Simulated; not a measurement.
# How long does PBE0 take for Si3S6?

Si3S6 has 9 atoms, and is taken here as neutral and with spin multiplicity 1. A run at the PBE0-D4/def2-TZVPD level (405 basis functions) took 28 s, on 4 threads of an Intel Xeon Platinum 8488C (Sapphire Rapids). Every run below took under a minute.

Neighbour distances: Si–S 1.99 to 2.37 Å. Single points, computed with an electronic-structure code. Settings: def2-TZVPD (405 functions); no search from other starts. Each run used 4 threads of an Intel Xeon Platinum 8488C (Sapphire Rapids).
- PBE-D4 (started from an earlier run): 12 s; energy −3256.57000 hartree
- B97M-V (started from an earlier run): 25 s; energy −3257.14870 hartree, HOMO–LUMO gap 0.06 eV
- PBE0-D4: 28 s; energy −3256.80440 hartree, HOMO–LUMO gap 1.03 eV

No ratio to PBE-D4 is drawn for B97M-V or PBE0-D4, because of different settings or a start from an earlier run.

The PBE0-D4 run was launched with `dft run in.yaml --threads 4 --pin off --events-out ev --progress --plain --max-ram 6963MiB`.

Each time is the wall time of a single run on a shared host, where other jobs can slow it. The times of the program are those of a development build of December 2026. The results hold for the settings shown, and need not be converged.
